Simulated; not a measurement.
# Ti36CuO72: results and run times by method

The system is a supercell of composition Ti36CuO72 with a charge of +1 per cell. A run at the HSE06 level (109 atoms, 1×1×1 k mesh) needed 14 s, on one NVIDIA H100 GPU and 4 threads of an AMD EPYC 7R13 (Zen 3).

Cell: 109 atoms, edges of 11.396, 11.396 and 11.091 Å, angles of 110°, 110° and 90°, 11.56 Å³ per atom. Single points with forces, computed with an electronic-structure code. Settings: no spin polarisation. Hardware for each run: one NVIDIA H100 GPU and 4 threads of an AMD EPYC 7R13 (Zen 3).
- PBE (plane waves to 420 eV with PAW (an earlier set); 1×1×1 shifted mesh): 2.5 s; gap 0.87 eV, largest force 0.092 eV/Å
- r²SCAN (plane waves to 500 eV with PAW (an earlier set); 1×1×1 mesh): 2.9 s; gap 0.67 eV, largest force 0.126 eV/Å
- HSE06 (plane waves to 420 eV with PAW (an earlier set); 1×1×1 mesh): 14 s; gap 1.87 eV, largest force 0.423 eV/Å

No ratio to PBE is drawn for r²SCAN or HSE06, since the runs differ in settings.

Each time is the wall time of a single run on a shared host, where other jobs can slow it. Other jobs may have used the GPU too. The times of the program are those of a development build of December 2026. Gaps lie between the cell's highest filled and lowest empty level on the k mesh. Results belong to these settings; their convergence is not shown here.
